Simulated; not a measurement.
# Timings for CH2F2OSi: PBE0 and B3LYP

CH2F2OSi (SMILES OC=[Si](F)F) has 7 atoms, and is taken here as neutral and with spin multiplicity 1. A geometry optimisation at the B3LYP-D4/def2-SVP level (84 basis functions) took 80 s, on 1 thread of an Intel Xeon at 2.5 GHz (Skylake/Cascade Lake). Every run below took under five minutes.

Neighbour distances at the start include: Si–F 1.59 to 1.60 Å, Si–C 1.78 Å, C–O 1.38 Å, O–H 0.96 Å. Geometry optimisations, run with an electronic-structure code. Settings: def2-SVP (84 functions).

| Method | Energy (hartree) | Dipole (D) | Wall time | Hardware |
| --- | --- | --- | --- | --- |
| B3LYP-D4 | −603.42943 | 1.99 | 80 s | 1 thread, Intel Xeon at 2.5 GHz (Skylake/Cascade Lake) |
| PBE0-D4 | −602.96957 | 1.84 | 38 s | 1 thread, Arm Neoverse V1 |

No ratio is drawn from the two times, since the runs differ in hardware.

The B3LYP-D4 run was launched with `dft run input.yaml --threads 1 --pin off --max-ram 2048MiB --backend cpu --events-out ev --progress --plain --runs-dir out`.

Each time is the wall time of a single run on a shared host, where other jobs can slow it. The times of the program are those of a development build of December 2026. Unless noted, its times include a search for a lower state from other starts. Results belong to these settings; their convergence is not shown here.
